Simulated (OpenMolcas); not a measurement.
# B2H4O2: results and run times by method

B2H4O2 (SMILES [BH2-]B(O)O) has 8 atoms, and is taken here with a charge of −1 and with spin multiplicity 2. A run at the PBE0/def2-SVP level (76 basis functions) took 72 s in OpenMolcas, on 1 thread of an Arm Neoverse N1.

Neighbour distances: B–O 1.46 Å, B–B 1.58 Å, O–H 0.95 to 0.96 Å, B–H 1.23 Å. Single points with forces, computed with OpenMolcas 26.06. Settings: unrestricted. Each one ran with 1 thread of an Arm Neoverse N1.

| Method | Basis | Energy (hartree) | Wall time | Notes |
| --- | --- | --- | --- | --- |
| M06-L | pc-1 (76 functions) | −202.56254 | 29 s | RICD fitting |
| HF | def2-SVP (76 functions) | −201.31915 | 10 s |  |
| B3LYP | 6-31G* (68 functions) | −202.60693 | 72 s | Cartesian functions |
| PBE0 | def2-SVP (76 functions) | −202.23617 | 72 s |  |

On like hardware and at like settings, PBE0/def2-SVP took about 7.0 times as long as HF/def2-SVP. No ratio to HF/def2-SVP is drawn for B3LYP/6-31G*, since the runs differ in settings. The highest filled level lies above zero in at least one run, where the extra charge is then held only by the finite basis.

The PBE0/def2-SVP run was launched with `pymolcas mol.inp > mol.log`.

Times are wall-clock times, each measured once on a host shared with other jobs, which makes it rough. The results hold for the settings shown, and need not be converged.
